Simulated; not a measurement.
# C4H13NO2Si: results and run times by method

C4H13NO2Si has 21 atoms, and is taken here as neutral and with spin multiplicity 1. A geometry optimisation at the CAM-B3LYP-D4/STO-3G level (57 basis functions) needed 1.8 min, on 1 thread of an Intel Xeon Platinum 8488C (Sapphire Rapids).

Neighbour distances at the start include: Si–O 1.68 Å, Si–N 1.82 Å, C–O 1.42 Å, C–N 1.47 Å. Geometry optimisation, computed with an electronic-structure code. Settings: STO-3G (57 functions). CAM-B3LYP-D4 took 1.8 min on 1 thread of an Intel Xeon Platinum 8488C (Sapphire Rapids). Result: energy −646.72789 hartree, dipole 1.48 D.

Neighbour distances at the start include: Si–O 1.68 Å, Si–N 1.82 Å, C–O 1.42 Å, C–N 1.47 Å. Geometry optimisation, computed with an electronic-structure code. Settings: 6-31G* (150 functions). HF took 53 s on 4 threads of an Arm Neoverse V2. Result: energy −652.21416 hartree, dipole 2.77 D.

The CAM-B3LYP-D4/STO-3G run was launched with `dft run input.yaml --threads 1 --pin off --max-ram 2048MiB --backend cpu --events-out ev --progress --plain --runs-dir out`.

Each time is the wall time of a single run on a host shared with other jobs, which makes it rough. The program was a development build of December 2026, and later builds may differ in speed. Unless noted, its times include a search for a lower state from other starts. The results hold for the settings shown, and need not be converged.
